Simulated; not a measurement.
# Co2Si: results and run times by method

The system is a crystal of composition Co2Si. A run at the r²SCAN level (6 atoms, 12×12×6 k mesh) took 37 s, on 1 thread of an Arm Neoverse V2. Every run below took under ten minutes.

Cell: 6 atoms, space group P6_3/mmc, edges of 3.888, 3.888 and 4.894 Å, angles of 90°, 90° and 120°, 10.68 Å³ per atom. Single points with forces and stress, run with an electronic-structure code. Settings: a 12×12×6 k mesh; no spin polarisation. Hardware for each run: 1 thread of an Arm Neoverse V2.
- PBE (plane waves to 420 eV with PAW; also bands on a path, DOS, Bader charges, populations and fields on a grid): 99 s; no gap, pressure 0.0 GPa
- r²SCAN (plane waves to 500 eV with PAW): 37 s; no gap, pressure −7.9 GPa

No cost ratio is given, since the runs differ in settings.

Starting cell: 6 atoms, space group P6_3/mmc, edges of 3.898, 3.898 and 4.963 Å, angles of 90°, 90° and 120°, 10.88 Å³ per atom. Relaxation of cell and atoms, computed with an electronic-structure code. Further output: populations. Settings: plane waves to 500 eV with PAW; a 12×12×8 k mesh; spin-polarised. r²SCAN took 6.8 min on 1 thread of a virtual AMD Turin (Zen 5). Result: relaxed volume 10.47 Å³/atom, no gap, net moment 2.12 μB.

The r²SCAN (single point) run was launched with `dft run input.yaml --threads 1 --pin off --max-ram 2560MiB --backend cpu --events-out ev --progress --plain --runs-dir out`.

Times are wall-clock times, each measured once on a shared host, where other jobs can slow it. The program was a development build of December 2026, and later builds may differ in speed. With spin, its times can include a search for a lower state. Some runs may not have reached the lowest state. Results belong to these settings; their convergence is not shown here.
